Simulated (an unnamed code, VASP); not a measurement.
# The cost of calculations on HgI

The system is a crystal of composition HgI. A run at the r²SCAN level (2 atoms, 12×12×12 k mesh) took 2.7 min in VASP, with 1 MPI rank on an Intel Xeon Platinum 8488C (Sapphire Rapids).

Starting cell: 2 atoms, space group Fm-3m, edges of 4.362 Å, angles of 60°, 29.35 Å³ per atom. Relaxation of cell and atoms, computed with the unnamed code. Settings: plane waves to 420 eV with PAW; a 4×4×4 k mesh; no spin polarisation; PBE. Result: relaxed volume 33.86 Å³/atom, no gap.

Another cell: 2 atoms, space group Fm-3m, edges of 4.582 Å, angles of 60°, 34.01 Å³ per atom. Single point, run with VASP 6.6.1. Settings: plane waves to 550 eV with PAW (Hg, I); a 12×12×12 k mesh; no spin polarisation. r²SCAN took 2.7 min with 1 MPI rank on an Intel Xeon Platinum 8488C (Sapphire Rapids). Result: no gap, pressure 0.1 GPa.

The time of r²SCAN includes a first step with PBE, which took 40 s.

Each step of the r²SCAN run was launched with `mpirun -np 1 vasp_std > vasp.out`.

Each time is the wall time of a single run on a shared host, where other jobs can slow it. The unnamed code was a development build of December 2026. The results hold for the settings shown, and need not be converged.
